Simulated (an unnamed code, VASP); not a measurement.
Si48C48H at 3 levels of theory: results, times and hardware

The system is a supercell of composition Si48C48H with a charge of +1 per cell. A run at the HSE06 level (97 atoms, 1×1×1 shifted k mesh) took 15 s in the unnamed code, on one NVIDIA H100 GPU and 4 threads of an AMD EPYC 7R13 (Zen 3).

Cell: 97 atoms, edges of 10.718, 10.718 and 10.129 Å, angles of 90°, 90° and 120°, 10.39 Å³ per atom. Single points with forces, computed with the unnamed code. Settings: a 1×1×1 shifted k mesh; no spin polarisation. Each one ran with one NVIDIA H100 GPU and 4 threads of an AMD EPYC 7R13 (Zen 3).

Method  Basis                         Gap (eV)  Largest force (eV/Å)  Wall time
r²SCAN  PAW (an earlier set), 500 eV  3.31      0.212                 4.1 s
HSE06   PAW (an earlier set), 420 eV  3.88      0.103                 15 s

No cost ratio is given, since the runs differ in settings.

Another structure of this composition: 97 atoms, edges of 9.234, 10.663 and 10.076 Å, angles of 90°, 10.23 Å³ per atom. Single points with forces and stress, computed with VASP 6.6.1. Settings: plane waves to 520 eV with PAW (C, H, Si); a 1×1×1 k mesh; no spin polarisation.

Method  Largest force (eV/Å)  Hardware                                               Notes
PBEsol  0.065                 1 MPI rank, Intel Xeon Platinum 8259CL (Cascade Lake)
HSE06   0.473                 1 × NVIDIA H100 + 4 MPI ranks, AMD EPYC 7R13 (Zen 3)   PRECFOCK = Fast

Each step of the HSE06 (VASP) run was launched with:
    mpirun -np 4 vasp_gam > vasp.out

Each time is the wall time of a single run on a shared host, where other jobs can slow it. Other jobs may have used the GPU too. The times of the unnamed code are those of a development build of December 2026. Gaps lie between the cell's highest filled and lowest empty level on the k mesh. The results hold for the settings shown, and need not be converged.
